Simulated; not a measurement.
How long does r²SCAN take for CsLi7H8S8?

The system is a supercell of composition CsLi7H8S8. A run at the r²SCAN level (24 atoms, 3×3×3 k mesh) finished in 44 s, on 1 thread of an Intel Xeon 6975P-C (Granite Rapids). Every run below took under five minutes.

Starting cell: 24 atoms, edges of 8.266, 8.335 and 8.335 Å, angles of 84.8°, 123.4° and 123.4°, 15.90 Å³ per atom. Relaxation of the atoms, run with an electronic-structure code. Further output: populations and field gradients. Settings: plane waves to 420 eV with PAW; a 3×3×3 k mesh; no spin polarisation. PBE took 2.7 min on 1 thread of an Intel Xeon 6975P-C (Granite Rapids). Result: gap 2.93 eV.

Cell: 24 atoms, edges of 8.266, 8.335 and 8.335 Å, angles of 84.8°, 123.4° and 123.4°, 15.90 Å³ per atom. Its atoms' positions may differ from those above. Single point with forces, stress, populations and field gradients, computed with an electronic-structure code. Settings: plane waves to 500 eV with PAW; a 3×3×3 k mesh; no spin polarisation. r²SCAN took 44 s on 1 thread of an Intel Xeon 6975P-C (Granite Rapids). Result: gap 3.35 eV, pressure 3.1 GPa, largest force 0.303 eV/Å.

The r²SCAN run was launched with:
    dft run input.yaml --threads 1 --pin off --max-ram 2560MiB --backend cpu --events-out ev --progress --plain --runs-dir out

Times are wall-clock times, each measured once on a shared host, where other jobs can slow it. The program was a development build of December 2026, and later builds may differ in speed. Gaps lie between the cell's highest filled and lowest empty level on the k mesh. The results hold for the settings shown, and need not be converged.
